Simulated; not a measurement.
# Timings for SnSi2N2H8: PBE, CCSD(T) and more

SnSi2N2H8 (SMILES [NH2][Sn][N]([SiH3])[SiH3]) has 13 atoms, and is taken here as neutral and with spin multiplicity 1. A run at the CCSD(T)/def2-TZVPP level (308 basis functions) took 12 s, on one NVIDIA H100 GPU and 2 threads of an AMD EPYC 7R13 (Zen 3).

Neighbour distances: Sn–N 2.01 to 2.08 Å, Si–N 1.73 Å, Si–H 1.49 Å, N–H 1.01 Å. Single points, run with an electronic-structure code. Settings: core potential. Hardware for each run: one NVIDIA H100 GPU and 2 threads of an AMD EPYC 7R13 (Zen 3).

| Method | Basis | Energy (hartree) | Correlation energy (hartree) | HOMO–LUMO gap (eV) | Dipole (D) | Wall time | Notes |
| --- | --- | --- | --- | --- | --- | --- | --- |
| PBE-D4 | def2-TZVPP (308 functions) | −907.30852 | – | 3.49 | 1.99 | 7.0 s | also forces |
| r²SCAN-D4 | def2-TZVPP (308 functions) | −907.71259 | – | 3.84 | 1.98 | 4.4 s | also forces |
| PBE0-D4 | def2-TZVPP (308 functions) | −907.38092 | – | 5.37 | – | 7.5 s |  |
| ωB97M-V | def2-TZVPP (308 functions) | −907.60108 | – | 9.23 | 2.01 | 14 s | also forces |
| ωB97X-V | def2-TZVPP (308 functions) | −907.59898 | – | 9.46 | – | 10 s |  |
| B2PLYP | def2-TZVPP (308 functions) | −907.20808 | – | – | – | 11 s | 16 frozen orbitals |
| MP2 | def2-QZVPP (576 functions) | −906.20723 | −1.26012 | – | – | 15 s | 16 frozen orbitals |
| CCSD(T) | def2-TZVPP (308 functions) | −905.99654 | −1.07594 | – | – | 12 s | 16 frozen orbitals |

No ratio to PBE-D4/def2-TZVPP is drawn for the higher levels, because of different settings or a GPU on a shared host. A busy host probably lengthened the runs of PBE-D4/def2-TZVPP, PBE0-D4/def2-TZVPP and B2PLYP/def2-TZVPP.

Neighbour distances: Sn–N 2.01 to 2.08 Å, Si–N 1.73 Å, Si–H 1.49 Å, N–H 1.01 Å. Single points, computed with an electronic-structure code. Settings: def2-TZVPP (308 functions); core potential. Each run used 4 threads of an Intel Xeon 6975P-C (Granite Rapids).

| Method | Energy (hartree) | Correlation energy (hartree) | HOMO–LUMO gap (eV) | Wall time | Notes |
| --- | --- | --- | --- | --- | --- |
| BLYP-D4 | −907.67408 | – | 3.42 | 1.9 s |  |
| RPA@PBE | −906.45965 | −1.62005 | – | 7.0 s | 16 frozen orbitals |

On like hardware and at like settings, RPA@PBE took about 3.7 times as long as BLYP-D4.

The CCSD(T)/def2-TZVPP run was launched with `dft run in.yaml --threads 2 --pin off --events-out ev --progress --plain --max-ram 32768MiB --backend cuda --devices 0, --max-vram 18GiB`.

Each time is the wall time of a single run on a host shared with other jobs, which makes it rough. Other jobs may have used the GPU too. The times of the program are those of a development build of December 2026. Unless noted, its times include a search for a lower state from other starts. The results hold for the settings shown, and need not be converged.
